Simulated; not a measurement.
What PBE and r²SCAN cost for Ti3Nb

The system is a crystal of composition Ti3Nb. A relaxation of cell and atoms at the r²SCAN level (4 atoms, 14×14×14 k mesh) took 9.8 min, on 4 threads of an Intel Xeon at 2.7 GHz. Every run below took under ten minutes.

Starting cell: 4 atoms, space group Immm, edges of 3.291, 4.654 and 5.457 Å, angles of 115.2°, 107.5° and 90°, 17.82 Å³ per atom. Relaxations of cell and atoms, run with an electronic-structure code. Further output: fields on a grid. Settings: a 14×14×14 k mesh; no spin polarisation. Each run used 4 threads of an Intel Xeon at 2.7 GHz.

Method  Basis        Relaxed volume (Å³/atom)  Gap (eV)  Wall time
PBE     PAW, 420 eV  17.40                     none      3.4 min
PBEsol  PAW, 420 eV  16.70                     none      3.0 min
r²SCAN  PAW, 500 eV  17.34                     none      9.8 min

No ratio to PBE is drawn for r²SCAN, since the runs differ in settings.

The r²SCAN run was launched with:
    dft run input.yaml --threads 4 --pin off --max-ram 6144MiB --backend cpu --events-out ev --progress --plain --runs-dir out

Times are wall-clock times, each measured once on a shared host, where other jobs can slow it. The times of the program are those of a development build of December 2026. Results belong to these settings; their convergence is not shown here.
